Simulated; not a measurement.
AlGeHClF2 at 2 levels of theory: results, times and hardware

AlGeHClF2 has 6 atoms, and is taken here as neutral and with spin multiplicity 2. A run at the r²SCAN-D4/def2-SVP level (101 basis functions) took 4.2 s, on 2 threads of an Intel Xeon Platinum 8259CL (Cascade Lake). Every run below took under ten seconds.

Neighbour distances include: Al–Ge 2.57 Å, Ge–F 1.81 Å, Al–Cl 2.02 Å, Al–F 1.66 Å. Single points, run with an electronic-structure code. Settings: unrestricted. Each run used 2 threads of an Intel Xeon Platinum 8259CL (Cascade Lake).

Method     Basis                     Energy (hartree)  Wall time  Notes
r²SCAN-D4  def2-SVP (101 functions)  −2979.27817       4.2 s      no search from other starts
HF         STO-3G (47 functions)     −2942.05476       0.75 s

No cost ratio is given, since the runs differ in settings.

The r²SCAN-D4/def2-SVP run was launched with:
    dft run input.yaml --threads 2 --pin off --max-ram 4350MiB --events-out events.jsonl --progress --plain --runs-dir runs

Times are wall-clock times, each measured once on a host shared with other jobs, which makes it rough. The program was a development build of December 2026, and later builds may differ in speed. Unless noted, its times include a search for a lower state from other starts. The results hold for the settings shown, and need not be converged.
